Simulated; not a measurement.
# SnH5O2 at 11 levels of theory: results, times and hardware

SnH5O2 has 8 atoms, and is taken here as neutral and with spin multiplicity 2. A run at the CCSD(T)/def2-TZVPP level (182 basis functions) needed 4.1 min, on 4 threads of an Arm Neoverse V1. Every run below took under five minutes.

Neighbour distances: O–O 1.30 Å, Sn–H 1.70 to 1.73 Å, O–H 0.99 Å. No bond of normal length joins SnH4 and HO2, which come within 1.68 Å. Single points, computed with an electronic-structure code. Settings: unrestricted; core potential. Hardware for each run: 4 threads of an Arm Neoverse V1.

| Method | Basis | Energy (hartree) | Correlation energy (hartree) | Wall time | Notes |
| --- | --- | --- | --- | --- | --- |
| LDA | def2-TZVPP (182 functions) | −366.19092 | – | 1.4 s |  |
| PBE-D4 | def2-TZVPP (182 functions) | −367.48923 | – | 3.0 s |  |
| B97M-V | def2-TZVPP (182 functions) | −367.60794 | – | 11 s |  |
| r²SCAN-D4 | def2-TZVPP (182 functions) | −367.65475 | – | 5.5 s |  |
| B3LYP-D4 | def2-TZVPP (182 functions) | −367.73598 | – | 3.3 s |  |
| PBE0-D4 | def2-TZVPP (182 functions) | −367.49299 | – | 3.4 s |  |
| ωB97M-V | def2-TZVPP (182 functions) | −367.53698 | – | 25 s |  |
| B2PLYP | def2-TZVPP (182 functions) | −367.33154 | – | 7.0 s | 6 frozen orbitals |
| MP2 | def2-QZVPP (346 functions) | −366.94452 | −1.04888 | 25 s | 6 frozen orbitals |
| RPA@PBE | def2-TZVPP (182 functions) | −367.10159 | −1.27520 | 7.0 s | 6 frozen orbitals |
| CCSD(T) | def2-TZVPP (182 functions) | −366.74506 | −0.85836 | 4.1 min | 6 frozen orbitals |

No ratio to PBE-D4/def2-TZVPP is drawn for the higher levels, because of different settings or searches for a lower state.

The CCSD(T)/def2-TZVPP run was launched with `dft run in.yaml --threads 4 --pin off --events-out ev --progress --plain --max-ram 9574MiB`.

Each time is the wall time of a single run on a shared host, where other jobs can slow it. The program was a development build of December 2026, and later builds may differ in speed. Unless noted, its times include a search for a lower state from other starts. Results belong to these settings; their convergence is not shown here.
